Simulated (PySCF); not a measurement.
C2H4ClN3Si at 5 levels of theory: results, times and hardware

C2H4ClN3Si (SMILES [SiH3]c1nc(Cl)n[nH]1) has 11 atoms, and is taken here as neutral and with spin multiplicity 1. An NMR calculation at the PBE0/pcSseg-1 level (153 basis functions) needed 15 s in PySCF, on 1 thread of an Arm Neoverse V1.

Neighbour distances include: C–Cl 1.70 Å, Si–C 1.88 Å, N–N 1.33 Å, C–N 1.32 to 1.35 Å. NMR calculations, run with PySCF 2.14.0 (with in-house routines). Settings: pcSseg-1 (153 functions); density fitting. Each one ran with 1 thread of an Arm Neoverse V1.

Method     Mean C shielding (ppm)  Mean H shielding (ppm)  HOMO–LUMO gap (eV)  Wall time
KT2        37.1                    25.40                   4.84                22 s
KT3        37.5                    25.65                   4.86                22 s
CAM-B3LYP  19.5                    25.63                   9.29                21 s
PBE0       26.3                    25.47                   6.87                15 s
mPW1PW91   25.0                    25.55                   6.88                15 s

On like hardware and at like settings, PBE0 took about 0.69 times as long as KT2. A ratio under one can come from fewer iterations or a quieter host.

Times are wall-clock times, each measured once on a host shared with other jobs, which makes it rough. Results belong to these settings; their convergence is not shown here.
